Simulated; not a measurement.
# C4H10Cl2O2Zr: results and run times by method

C4H10Cl2O2Zr has 19 atoms, and is taken here as neutral and with spin multiplicity 3, which need not be its ground state. A run at the PBE0-D4/def2-TZVP level (360 basis functions) needed 16 s, on one NVIDIA H100 GPU and 2 threads of an AMD EPYC 7R13 (Zen 3).

Neighbour distances include: Zr–Cl 2.37 Å, Zr–O 1.89 Å, C–O 1.40 Å, C–C 1.51 Å. Single points, run with an electronic-structure code. Settings: def2-TZVP (360 functions); unrestricted; no search from other starts; core potential. Hardware for each run: one NVIDIA H100 GPU and 2 threads of an AMD EPYC 7R13 (Zen 3).

| Method | Energy (hartree) | Wall time | Notes |
| --- | --- | --- | --- |
| PBE-D4 | −1275.87521 | 14 s | started from an earlier run |
| r²SCAN-D4 | −1276.39364 | 14 s | started from an earlier run |
| PBE0-D4 | −1275.92636 | 16 s |  |

No ratio to PBE-D4 is drawn for r²SCAN-D4 or PBE0-D4, because of different settings or a start from an earlier run.

The PBE0-D4 run was launched with `dft run in.yaml --threads 2 --pin off --events-out ev --progress --plain --max-ram 32768MiB --backend cuda --devices 0, --max-vram 18GiB`.

Times are wall-clock times, each measured once on a shared host, where other jobs can slow it. Other jobs may have used the GPU too. The times of the program are those of a development build of December 2026. Results belong to these settings; their convergence is not shown here.
